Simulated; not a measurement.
LiGa32As32: results and run times by method

The system is a supercell of composition LiGa32As32. A run at the HSE06 level (65 atoms, 1×1×1 shifted k mesh) finished in 91 s, on one NVIDIA GB200 GPU and 8 threads of an Arm Neoverse V2.

Cell: 65 atoms, edges of 11.320 Å, angles of 90°, 22.32 Å³ per atom. Single points with forces, populations and analysis of states, computed with an electronic-structure code. Settings: a 1×1×1 shifted k mesh; spin-polarised; symmetry off. Hardware for each run: one NVIDIA GB200 GPU and 8 threads of an Arm Neoverse V2.

Method  Basis        Gap (eV)  Largest force (eV/Å)  Net moment (μB)  Wall time
r²SCAN  PAW, 500 eV  0.09      0.060                 0.98             8.6 s
HSE06   PAW, 420 eV  –         0.042                 –                91 s

No ratio is drawn from the two times, since the runs differ in settings. At one k point in this cell, the results of HSE06 may be off.

The HSE06 run was launched with:
    dft run in.yaml --threads 8 --pin off --max-ram 118750MiB --runs-dir r --events-out ev --progress --plain --backend cuda --devices 0, --max-vram 170GiB

Each time is the wall time of a single run on a shared host, where other jobs can slow it. Other jobs may have used the GPU too. The program was a development build of December 2026, and later builds may differ in speed. With spin, its times can include a search for a lower state. Gaps lie between the cell's highest filled and lowest empty level on the k mesh. The results hold for the settings shown, and need not be converged.
